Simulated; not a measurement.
# Timings for WHSO2F: LDA, CCSD(T) and more

WHSO2F (SMILES [O]=[W]([OH])([F])=[S]) has 6 atoms, and is taken here as neutral and with spin multiplicity 1. A run at the CCSD(T)/def2-TZVPP level (205 basis functions) took 2.9 min, on 4 threads of an Arm Neoverse V1. Every run below took under five minutes.

Neighbour distances: W–S 2.13 Å, W–F 1.85 Å, W–O 1.69 to 1.87 Å, O–H 0.96 Å. Single points, run with an electronic-structure code. Settings: core potential. Each one ran with 4 threads of an Arm Neoverse V1.

| Method | Basis | Energy (hartree) | Correlation energy (hartree) | HOMO–LUMO gap (eV) | Dipole (D) | Wall time | Notes |
| --- | --- | --- | --- | --- | --- | --- | --- |
| LDA | def2-TZVPP (205 functions) | −713.38325 | – | 3.43 | – | 1.2 s |  |
| revPBE-D4 | def2-TZVPP (205 functions) | −716.47858 | – | 3.46 | – | 2.1 s |  |
| B97M-V | def2-TZVPP (205 functions) | −716.35067 | – | 3.92 | – | 8.0 s |  |
| r²SCAN-D4 | def2-TZVPP (205 functions) | −716.44389 | – | 3.80 | 3.01 | 6.0 s | also forces |
| BHLYP-D4 | def2-TZVPP (205 functions) | −716.26415 | – | 7.38 | – | 3.1 s |  |
| HSE06-D4 | def2-TZVPP (205 functions) | −716.10857 | – | 4.64 | – | 3.0 s |  |
| PBE0-D4 | def2-TZVPP (205 functions) | −716.12652 | – | 5.42 | – | 2.7 s |  |
| PBE-QIDH | def2-TZVPP (205 functions) | −715.90576 | – | – | – | 6.0 s | 8 frozen orbitals |
| MP2 | def2-QZVPP (352 functions) | −715.53928 | −1.55212 | – | – | 14 s | 8 frozen orbitals |
| RPA@PBE | def2-TZVPP (205 functions) | −715.89655 | −2.02515 | – | – | 7.0 s | 8 frozen orbitals |
| CCSD(T) | def2-TZVPP (205 functions) | −715.39822 | −1.43483 | – | – | 2.9 min | 8 frozen orbitals |

On like hardware and at like settings, PBE-QIDH/def2-TZVPP took about 4.8 times as long as LDA/def2-TZVPP, RPA@PBE/def2-TZVPP about 5.6 times and CCSD(T)/def2-TZVPP about 140 times. No ratio to LDA/def2-TZVPP is drawn for r²SCAN-D4/def2-TZVPP or MP2/def2-QZVPP, since the runs differ in settings.

The CCSD(T)/def2-TZVPP run was launched with `dft run in.yaml --threads 4 --pin off --events-out ev --progress --plain --max-ram 10444MiB`.

Times are wall-clock times, each measured once on a host shared with other jobs, which makes it rough. The times of the program are those of a development build of December 2026. Unless noted, its times include a search for a lower state from other starts. The results hold for the settings shown, and need not be converged.
